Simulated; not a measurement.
# C3H4F3NO: results and run times by method

C3H4F3NO (SMILES NC(=O)C(F)(F)CF) has 12 atoms, and is taken here as neutral and with spin multiplicity 1. A run at the r²SCAN-D4/def2-SVP level (132 basis functions) finished in 1.7 s, on 4 threads of an Arm Neoverse V1. Every run below took under ten seconds.

Neighbour distances include: C–F 1.36 Å, C–O 1.20 Å, C–N 1.34 Å, C–C 1.53 to 1.56 Å. Single points, computed with an electronic-structure code. Hardware for each run: 4 threads of an Arm Neoverse V1.

| Method | Basis | Energy (hartree) | Wall time | Notes |
| --- | --- | --- | --- | --- |
| r²SCAN-D4 | def2-SVP (132 functions) | −545.57028 | 1.7 s | no search from other starts |
| HF | STO-3G (44 functions) | −536.20242 | 0.18 s |  |

No ratio is drawn from the two times, since the runs differ in settings.

The r²SCAN-D4/def2-SVP run was launched with `dft run input.yaml --threads 4 --pin off --max-ram 7830MiB --events-out events.jsonl --progress --plain --runs-dir runs`.

Each time is the wall time of a single run on a host shared with other jobs, which makes it rough. The program was a development build of December 2026, and later builds may differ in speed. Unless noted, its times include a search for a lower state from other starts. Results belong to these settings; their convergence is not shown here.
